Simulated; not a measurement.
# How long does PBE0 take for Li2H3?

Li2H3 has 5 atoms, and is taken here with a charge of +1 and with spin multiplicity 3, which need not be its ground state. A run at the PBE0-D4/def2-TZVP level (46 basis functions) needed 0.35 s, on 4 threads of an Arm Neoverse V1. Every run below took under ten seconds.

Neighbour distances: Li–Li 2.57 Å, Li–H 1.69 to 1.98 Å, H–H 0.76 Å. Single points, run with an electronic-structure code. Settings: def2-TZVP (46 functions); unrestricted; no search from other starts. Hardware for each run: 4 threads of an Arm Neoverse V1.
- PBE-D4 (started from an earlier run): 0.35 s; energy −16.36933 hartree
- r²SCAN-D4 (started from an earlier run): 0.80 s; energy −16.41456 hartree
- PBE0-D4: 0.35 s; energy −16.38257 hartree

No ratio to PBE-D4 is drawn for r²SCAN-D4 or PBE0-D4, because of different settings or a start from an earlier run.

The PBE0-D4 run was launched with `dft run in.yaml --threads 4 --pin off --events-out ev --progress --plain --max-ram 3916MiB`.

Each time is the wall time of a single run on a shared host, where other jobs can slow it. The program was a development build of December 2026, and later builds may differ in speed. The results hold for the settings shown, and need not be converged.
